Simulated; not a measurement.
# Timings for C3H6S2Si: PBE, CCSD(T) and more

C3H6S2Si (SMILES [SiH3]C1=CC1(S)S) has 12 atoms, and is taken here as neutral and with spin multiplicity 1. A run at the CCSD(T)/def2-TZVPP level (303 basis functions) needed 9.0 s, on one NVIDIA H100 GPU and 2 threads of an AMD EPYC 7R13 (Zen 3). Every run below took under a minute.

Neighbour distances include: C–S 1.80 to 1.81 Å, Si–C 1.84 Å, C–C 1.30 to 1.50 Å, S–H 1.34 Å. Single points, computed with an electronic-structure code. Hardware for each run: one NVIDIA H100 GPU and 2 threads of an AMD EPYC 7R13 (Zen 3).

| Method | Basis | Energy (hartree) | Correlation energy (hartree) | HOMO–LUMO gap (eV) | Dipole (D) | Wall time | Notes |
| --- | --- | --- | --- | --- | --- | --- | --- |
| PBE-D4 | def2-TZVPP (303 functions) | −1203.15386 | – | 3.14 | 1.05 | 3.6 s | also forces |
| r²SCAN-D4 | def2-TZVPP (303 functions) | −1203.63892 | – | 3.53 | 1.10 | 4.2 s | also forces |
| PBE0-D4 | def2-TZVPP (303 functions) | −1203.25656 | – | 5.28 | – | 3.4 s |  |
| ωB97M-V | def2-TZVPP (303 functions) | −1203.66985 | – | 9.54 | 1.12 | 8.0 s | also forces |
| ωB97X-V | def2-TZVPP (303 functions) | −1203.58991 | – | 9.83 | – | 7.5 s |  |
| B2PLYP | def2-TZVPP (303 functions) | −1203.30389 | – | – | – | 9.5 s | 18 frozen orbitals |
| MP2 | def2-QZVPP (561 functions) | −1202.13181 | −1.02461 | – | – | 10 s | 18 frozen orbitals |
| CCSD(T) | def2-TZVPP (303 functions) | −1202.13417 | −1.06346 | – | – | 9.0 s | 18 frozen orbitals |

No ratio to PBE-D4/def2-TZVPP is drawn for the higher levels, because of different settings or a GPU on a shared host.

The CCSD(T)/def2-TZVPP run was launched with `dft run in.yaml --threads 2 --pin off --events-out ev --progress --plain --max-ram 32768MiB --backend cuda --devices 0, --max-vram 18GiB`.

Each time is the wall time of a single run on a host shared with other jobs, which makes it rough. Other jobs may have used the GPU too. The program was a development build of December 2026, and later builds may differ in speed. Unless noted, its times include a search for a lower state from other starts. The results hold for the settings shown, and need not be converged.
